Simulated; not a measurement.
# The cost of calculations on SrTl2

The system is a crystal of composition SrTl2. A run at the r²SCAN level (3 atoms, 12×12×10 k mesh) took 50 s, on 1 thread of an Arm Neoverse V1. Every run below took under five minutes.

Cell: 3 atoms, space group P-3m1, edges of 5.333, 5.333 and 4.044 Å, angles of 90°, 90° and 120°, 33.20 Å³ per atom. Single points with forces and stress, run with an electronic-structure code. Settings: a 12×12×10 k mesh; no spin polarisation. Hardware for each run: 1 thread of an Arm Neoverse V1.
- PBE (plane waves to 420 eV with PAW; also bands on a path, DOS, Bader charges, populations and fields on a grid): 70 s; no gap, pressure 0.0 GPa, largest force 0.001 eV/Å
- r²SCAN (plane waves to 500 eV with PAW): 50 s; no gap, pressure −1.2 GPa, largest force 0.027 eV/Å

No cost ratio is given, since the runs differ in settings.

The r²SCAN run was launched with `dft run input.yaml --threads 1 --pin off --max-ram 2560MiB --backend cpu --events-out ev --progress --plain --runs-dir out`.

Each time is the wall time of a single run on a host shared with other jobs, which makes it rough. The program was a development build of December 2026, and later builds may differ in speed. The results hold for the settings shown, and need not be converged.
